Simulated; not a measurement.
# The cost of calculations on Zn31SbSe32

The system is a supercell of composition Zn31SbSe32 with a charge of +2 per cell. A run at the HSE06 level (64 atoms, 1×1×1 shifted k mesh) needed 86 s, on one NVIDIA GB200 GPU and 8 threads of an Arm Neoverse V2. Every run below took under five minutes.

Cell: 64 atoms, edges of 11.267 Å, angles of 90°, 22.35 Å³ per atom. Single points with forces, populations and analysis of states, computed with an electronic-structure code. Settings: a 1×1×1 shifted k mesh; spin-polarised; symmetry off. Each one ran with one NVIDIA GB200 GPU and 8 threads of an Arm Neoverse V2.
- r²SCAN (plane waves to 500 eV with PAW): 8.6 s; gap 0.47 eV, largest force 0.091 eV/Å, net moment 1.00 μB
- HSE06 (plane waves to 420 eV with PAW): 86 s; largest force 0.272 eV/Å

No ratio is drawn from the two times, since the runs differ in settings. At one k point in this cell, the results of HSE06 may be off.

The HSE06 run was launched with `dft run in.yaml --threads 8 --pin off --max-ram 118750MiB --runs-dir r --events-out ev --progress --plain --backend cuda --devices 0, --max-vram 170GiB`.

Times are wall-clock times, each measured once on a host shared with other jobs, which makes it rough. Other jobs may have used the GPU too. The program was a development build of December 2026, and later builds may differ in speed. With spin, its times can include a search for a lower state. Gaps lie between the cell's highest filled and lowest empty level on the k mesh. Results belong to these settings; their convergence is not shown here.
